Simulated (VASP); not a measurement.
# Timings for AcCd: PBE and r²SCAN

The system is a crystal of composition AcCd. A run at the r²SCAN level (2 atoms, 8×8×8 k mesh) took 3.3 min in VASP, with 1 MPI rank on an Intel Xeon. Every run below took under five minutes.

Cell: 2 atoms, space group Pm-3m, edges of 4.080 Å, angles of 90°, 33.96 Å³ per atom. Single points, run with VASP 6.6.1. Settings: no spin polarisation. Each one ran with 1 MPI rank on an Intel Xeon.
- PBE (plane waves to 500 eV with PAW (Ac, Cd); 6×6×6 mesh): 15 s; no gap, pressure 0.0 GPa
- r²SCAN (plane waves to 800 eV with PAW (Ac, Cd); 8×8×8 mesh): 3.3 min; no gap, pressure −0.2 GPa

No cost ratio is given, since the runs differ in settings. The time of r²SCAN includes a first step with PBE, which took 39 s.

Each step of the r²SCAN run was launched with `mpirun -np 1 vasp_std > vasp.out`.

Each time is the wall time of a single run on a host shared with other jobs, which makes it rough. Results belong to these settings; their convergence is not shown here.
